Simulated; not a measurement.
# What PBE and PBE0 cost for Zr2NHF6

Zr2NHF6 has 10 atoms, and is taken here as neutral and with spin multiplicity 3, which need not be its ground state. A run at the PBE0-D4/def2-TZVP level (303 basis functions) finished in 34 s, on 4 threads of an Arm Neoverse V2.

Neighbour distances: Zr–Zr 3.32 Å, Zr–F 1.91 to 2.42 Å, Zr–N 1.98 to 2.12 Å, N–H 1.03 Å. Single points, run with an electronic-structure code. Settings: def2-TZVP (303 functions); unrestricted; no search from other starts; core potential. Each run used 4 threads of an Arm Neoverse V2.

| Method | Energy (hartree) | Wall time | Notes |
| --- | --- | --- | --- |
| PBE-D4 | −748.68140 | 8.5 s | started from an earlier run |
| r²SCAN-D4 | −749.05261 | 22 s | started from an earlier run |
| PBE0-D4 | −748.60439 | 34 s |  |

No ratio to PBE-D4 is drawn for r²SCAN-D4 or PBE0-D4, because of different settings or a start from an earlier run.

The PBE0-D4 run was launched with `dft run in.yaml --threads 4 --pin off --events-out ev --progress --plain --max-ram 4787MiB`.

Each time is the wall time of a single run on a shared host, where other jobs can slow it. The times of the program are those of a development build of December 2026. The results hold for the settings shown, and need not be converged.
